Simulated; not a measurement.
# C2H7F2NSi2: results and run times by method

C2H7F2NSi2 (SMILES C=C[SiH2][Si](N)(F)F) has 14 atoms, and is taken here as neutral and with spin multiplicity 1. A run at the CCSD(T)/def2-SVP level (141 basis functions) took 24 s, on 4 threads of an Arm Neoverse V2. Every run below took under a minute.

Neighbour distances include: Si–Si 2.34 Å, Si–F 1.63 Å, Si–N 1.71 Å, Si–C 1.88 Å. Single points, computed with an electronic-structure code. Each run used 4 threads of an Arm Neoverse V2.
- MP2 (def2-TZVPP, 337 functions; 15 frozen orbitals): 8.1 s; energy −912.60320 hartree, correlation energy −1.27075 hartree
- CCSD(T) (def2-SVP, 141 functions; 15 frozen orbitals): 24 s; energy −911.77963 hartree, correlation energy −1.07842 hartree

No ratio is drawn from the two times, since the runs differ in settings.

Another geometry was used too. Neighbour distances include: Si–Si 2.29 Å, Si–F 1.61 to 1.62 Å, Si–N 1.71 Å, Si–C 1.88 Å. Single point, computed with an electronic-structure code. Settings: def2-SVP (141 functions); no search from other starts. r²SCAN-D4 took 1.8 s on 4 threads of an Arm Neoverse V2. Result: energy −913.32263 hartree.

The CCSD(T)/def2-SVP run was launched with `dft run input.yaml --threads 4 --pin off --max-ram 7830MiB --events-out events.jsonl --progress --plain --runs-dir runs`.

Times are wall-clock times, each measured once on a host shared with other jobs, which makes it rough. The times of the program are those of a development build of December 2026. Unless noted, its times include a search for a lower state from other starts. Results belong to these settings; their convergence is not shown here.
